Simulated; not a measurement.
# C2O2Se: results and run times by method

C2O2Se (SMILES O=C=C=[O+][Se-]) has 5 atoms, and is taken here as neutral and with spin multiplicity 3, which need not be its ground state. A run at the r²SCAN-D4/def2-SVP level (88 basis functions) needed 11 s, on 1 thread of an AMD EPYC (Zen 3). Every run below took under a minute.

Neighbour distances: Se–O 1.85 Å, C–O 1.18 to 1.24 Å, C–C 1.25 Å. Single points, computed with an electronic-structure code. Settings: unrestricted. Each one ran with 1 thread of an AMD EPYC (Zen 3).

| Method | Basis | Energy (hartree) | Wall time | Notes |
| --- | --- | --- | --- | --- |
| r²SCAN-D4 | def2-SVP (88 functions) | −2627.46543 | 11 s | no search from other starts |
| HF | STO-3G (38 functions) | −2595.85547 | 20 s |  |

No ratio is drawn from the two times, since the runs differ in settings. ⟨S²⟩ of the unrestricted determinant reaches 2.18, against 2.00 for a pure spin state.

The r²SCAN-D4/def2-SVP run was launched with `dft run input.yaml --threads 1 --pin off --max-ram 2610MiB --events-out events.jsonl --progress --plain --runs-dir runs`.

Each time is the wall time of a single run on a shared host, where other jobs can slow it. The times of the program are those of a development build of December 2026. Unless noted, its times include a search for a lower state from other starts. The results hold for the settings shown, and need not be converged.
